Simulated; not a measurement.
# What HF and r²SCAN cost for C4H10B

C4H10B has 15 atoms, and is taken here with a charge of +1 and with spin multiplicity 1. A run at the r²SCAN-D4/def2-SVP level (120 basis functions) needed 1.0 s, on 2 threads of an Intel Xeon 6975P-C (Granite Rapids). Every run below took under ten seconds.

Neighbour distances: C–C 1.50 to 1.61 Å, B–C 1.77 Å, C–H 1.08 to 1.09 Å, B–H 1.16 Å. Single points, run with an electronic-structure code. Hardware for each run: 2 threads of an Intel Xeon 6975P-C (Granite Rapids).

| Method | Basis | Energy (hartree) | Wall time | Notes |
| --- | --- | --- | --- | --- |
| r²SCAN-D4 | def2-SVP (120 functions) | −182.69337 | 1.0 s | no search from other starts |
| HF | STO-3G (35 functions) | −179.52099 | 0.12 s |  |

No ratio is drawn from the two times, since the runs differ in settings.

The r²SCAN-D4/def2-SVP run was launched with `dft run input.yaml --threads 2 --pin off --max-ram 4350MiB --events-out events.jsonl --progress --plain --runs-dir runs`.

Each time is the wall time of a single run on a host shared with other jobs, which makes it rough. The times of the program are those of a development build of December 2026. Unless noted, its times include a search for a lower state from other starts. The results hold for the settings shown, and need not be converged.
